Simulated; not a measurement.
# AlSn2H7: results and run times by method

AlSn2H7 has 10 atoms, and is taken here as neutral and with spin multiplicity 1. A run at the CCSD(T)/def2-SVP level (105 basis functions) took 14 s, on 2 threads of an Arm Neoverse V1. Every run below took under a minute.

Neighbour distances: Sn–Sn 3.14 Å, Al–Sn 2.93 Å, Sn–H 1.79 to 1.97 Å, Al–H 1.59 to 1.77 Å. Single points, computed with an electronic-structure code. Settings: core potential. Hardware for each run: 2 threads of an Arm Neoverse V1.

| Method | Basis | Energy (hartree) | Correlation energy (hartree) | Wall time | Notes |
| --- | --- | --- | --- | --- | --- |
| MP2 | def2-TZVPP (240 functions) | −673.42305 | −0.77399 | 8.4 s | 13 frozen orbitals |
| CCSD(T) | def2-SVP (105 functions) | −672.92957 | −0.38650 | 14 s | 13 frozen orbitals |

No cost ratio is given, since the runs differ in settings.

The CCSD(T)/def2-SVP run was launched with `dft run input.yaml --threads 2 --pin off --max-ram 4350MiB --events-out events.jsonl --progress --plain --runs-dir runs`.

Each time is the wall time of a single run on a host shared with other jobs, which makes it rough. The times of the program are those of a development build of December 2026. Unless noted, its times include a search for a lower state from other starts. The results hold for the settings shown, and need not be converged.
